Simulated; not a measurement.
# In16P15: results and run times by method

The system is a supercell of composition In16P15 with a charge of +3 per cell. A run at the HSE06 level (31 atoms, 1×1×1 shifted k mesh) needed 12 s, on one NVIDIA H100 GPU and 2 threads of an AMD EPYC 7R13 (Zen 3), building on an earlier run. Every run below took under a minute.

Cell: 31 atoms, edges of 10.233 Å, angles of 109.5°, 26.61 Å³ per atom. Single points with forces, run with an electronic-structure code. Settings: a 1×1×1 shifted k mesh; no spin polarisation. Each run used one NVIDIA H100 GPU and 2 threads of an AMD EPYC 7R13 (Zen 3).
- PBE (plane waves to 420 eV with PAW (an earlier set); started from an earlier run; also populations and analysis of states): 6.2 s; gap 1.43 eV, largest force 0.018 eV/Å
- r²SCAN (plane waves to 500 eV with PAW (an earlier set)): 5.3 s; gap 1.59 eV, largest force 0.089 eV/Å
- HSE06 (plane waves to 420 eV with PAW (an earlier set); started from an earlier run; also populations and analysis of states): 12 s; largest force 0.136 eV/Å

No ratio to PBE is drawn for r²SCAN or HSE06, because of different settings or a start from an earlier run. At one k point in this cell, the results of HSE06 may be off.

Each time is the wall time of a single run on a host shared with other jobs, which makes it rough. Other jobs may have used the GPU too. The program was a development build of December 2026, and later builds may differ in speed. Gaps lie between the cell's highest filled and lowest empty level on the k mesh. The 1×1×1 mesh is coarse, and a denser one would cost more. The results hold for the settings shown, and need not be converged.
